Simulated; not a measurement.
# Timings for C3H9BO2: HF and r²SCAN

C3H9BO2 (SMILES CCOBOC) has 15 atoms, and is taken here as neutral and with spin multiplicity 1. A run at the r²SCAN-D4/def2-SVP level (129 basis functions) took 2.5 s, on 2 threads of an Arm Neoverse V2. Every run below took under ten seconds.

Neighbour distances include: C–O 1.41 Å, B–O 1.34 to 1.35 Å, C–C 1.53 Å, C–H 1.09 to 1.10 Å. Single points, run with an electronic-structure code. Each run used 2 threads of an Arm Neoverse V2.
- r²SCAN-D4 (def2-SVP, 129 functions; no search from other starts): 2.5 s; energy −294.72339 hartree
- HF (STO-3G, 39 functions): 0.18 s; energy −289.63104 hartree

No cost ratio is given, since the runs differ in settings.

The r²SCAN-D4/def2-SVP run was launched with `dft run input.yaml --threads 2 --pin off --max-ram 4350MiB --events-out events.jsonl --progress --plain --runs-dir runs`.

Each time is the wall time of a single run on a host shared with other jobs, which makes it rough. The program was a development build of December 2026, and later builds may differ in speed. Unless noted, its times include a search for a lower state from other starts. The results hold for the settings shown, and need not be converged.
